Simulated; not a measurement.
Timings for Ti6: PBE, PBE0 and more

Ti6 has 6 atoms, and is taken here with a charge of +1 and with spin multiplicity 2. A run at the PBE0-D4/def2-TZVP level (270 basis functions) took 5.8 min, on 4 threads of an Arm Neoverse V1, building on an earlier run. Every run below took under ten minutes.

Neighbour distances: Ti–Ti 2.52 to 3.80 Å. Single points, computed with an electronic-structure code. Settings: def2-TZVP (270 functions); unrestricted; no search from other starts; started from an earlier run. Each run used 4 threads of an Arm Neoverse V1.

Method     Energy (hartree)  Wall time  Notes
PBE-D4     −5095.14192       33 s
r²SCAN-D4  −5096.18721       3.7 min    also forces
PBE0-D4    −5095.07942       5.8 min

No ratio to PBE-D4 is drawn for r²SCAN-D4 or PBE0-D4, because of different settings or a start from an earlier run. ⟨S²⟩ of the unrestricted determinant reaches 4.31, against 0.75 for a pure spin state.

The PBE0-D4 run was launched with:
    dft run in.yaml --threads 4 --pin off --events-out ev --progress --plain --max-ram 4787MiB

Times are wall-clock times, each measured once on a shared host, where other jobs can slow it. The program was a development build of December 2026, and later builds may differ in speed. Results belong to these settings; their convergence is not shown here.
